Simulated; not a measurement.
Timings for BGeF: PBE, CCSDT(Q) and more

BGeF has 3 atoms, and is taken here as neutral and with spin multiplicity 5, which need not be its ground state. A run at the CCSDT(Q)/cc-pVDZ level (55 basis functions) finished in 39 s, on 1 thread of an Arm Neoverse V1. Every run below took under a minute.

Neighbour distances: B–Ge 1.97 Å, B–F 1.28 Å. Single points, computed with an electronic-structure code.

Method    Basis                       Energy (hartree)  Correlation energy (hartree)  Dipole (D)  Wall time  Hardware                                            Notes
PBE       cc-pVDZ (55 functions)      −2201.01901       –                             –           3.6 s      1 thread, Arm Neoverse V1                           unrestricted
r²SCAN    cc-pVDZ (55 functions)      −2201.40392       –                             1.25        11 s       1 thread, Arm Neoverse V1                           unrestricted; also forces
HF        cc-pVDZ (55 functions)      −2199.31738       –                             –           1.2 s      1 thread, Arm Neoverse V1                           unrestricted
B3LYP     cc-pVDZ (55 functions)      −2201.50726       –                             –           3.6 s      1 thread, Arm Neoverse V1                           unrestricted
BHLYP     cc-pVDZ (55 functions)      −2201.39658       –                             –           4.1 s      1 thread, Arm Neoverse V1                           unrestricted
r²SCANh   cc-pVDZ (55 functions)      −2201.39151       –                             –           7.5 s      1 thread, Arm Neoverse V1                           unrestricted
B2PLYP    cc-pVDZ (55 functions)      −2200.94614       –                             –           4.7 s      1 thread, Arm Neoverse V1                           16 frozen orbitals; unrestricted
MP2       cc-pVDZ (55 functions)      −2199.61352       −0.29614                      –           2.5 s      1 thread, Arm Neoverse V1                           11 frozen orbitals; unrestricted; also forces
RPA@PBE   cc-pVDZ (55 functions)      −2199.74870       −0.46914                      –           5.5 s      1 thread, Arm Neoverse V1                           16 frozen orbitals; unrestricted
CCSD(T)   cc-pVDZ (55 functions)      −2199.62517       −0.30779                      –           7.5 s      1 thread, Arm Neoverse V1                           16 frozen orbitals; unrestricted; also forces
CCSD(T)   def2-TZVPP (110 functions)  −2199.79612       −0.40000                      –           13 s       1 × NVIDIA H100 + 2 threads, AMD EPYC 7R13 (Zen 3)  16 frozen orbitals; restricted open-shell
CCSDT(Q)  cc-pVDZ (55 functions)      −2199.62677       −0.30938                      –           39 s       1 thread, Arm Neoverse V1                           16 frozen orbitals; unrestricted

No ratio to PBE/cc-pVDZ is drawn for the higher levels, because of different hardware or settings or searches for a lower state. CCSDT(Q)/cc-pVDZ lies 1.60 millihartree below CCSD(T)/cc-pVDZ. A busy host probably lengthened the run of CCSD(T)/def2-TZVPP.

The CCSDT(Q)/cc-pVDZ run was launched with:
    dft run in.yaml --threads 1 --pin off --events-out ev --progress --plain --max-ram 2393MiB

Times are wall-clock times, each measured once on a shared host, where other jobs can slow it. Other jobs may have used the GPU too. The program was a development build of December 2026, and later builds may differ in speed. Unless noted, its times include a search for a lower state from other starts. The results hold for the settings shown, and need not be converged.
